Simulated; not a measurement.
# How long does PBE0 take for Sr2Si?

The system is a crystal of composition Sr2Si. A run at the PBE0 level (12 atoms, 4×4×2 k mesh) took 4.4 min, on 4 threads of an Intel Xeon Platinum 8488C (Sapphire Rapids). Every run below took under ten minutes.

Starting cell: 12 atoms, space group Pnma, edges of 8.130, 5.160 and 9.540 Å, angles of 90°, 33.35 Å³ per atom. Relaxations of cell and atoms, computed with an electronic-structure code. Settings: no spin polarisation.
- PBE (plane waves to 420 eV with PAW; 6×8×4 mesh): 7.7 min on 1 thread of an Arm Neoverse V1; relaxed volume 33.49 Å³/atom, gap 0.35 eV
- r²SCAN (plane waves to 500 eV with PAW (an earlier set); 4×6×4 mesh): 2.7 min on 4 threads of an Intel Xeon Platinum 8488C (Sapphire Rapids); relaxed volume 33.34 Å³/atom, gap 0.62 eV

No cost ratio is given, since the runs differ in hardware and settings.

Another cell: 12 atoms, space group Pnma, edges of 8.133, 5.140 and 9.571 Å, angles of 90°, 33.34 Å³ per atom. Single point with forces, stress, DOS, Bader charges, populations and fields on a grid, computed with an electronic-structure code. Settings: plane waves to 420 eV with PAW (an earlier set); a 4×4×2 k mesh; no spin polarisation. PBE0 took 4.4 min on 4 threads of an Intel Xeon Platinum 8488C (Sapphire Rapids). Result: gap 1.40 eV, pressure −0.1 GPa, largest force 0.021 eV/Å.

The PBE0 run was launched with `dft run input.yaml --threads 4 --pin off --max-ram 10240MiB --backend cpu --events-out ev --progress --plain --runs-dir out`.

Each time is the wall time of a single run on a host shared with other jobs, which makes it rough. The times of the program are those of a development build of December 2026. Gaps are read on the k mesh, which can miss the band edges. Results belong to these settings; their convergence is not shown here.
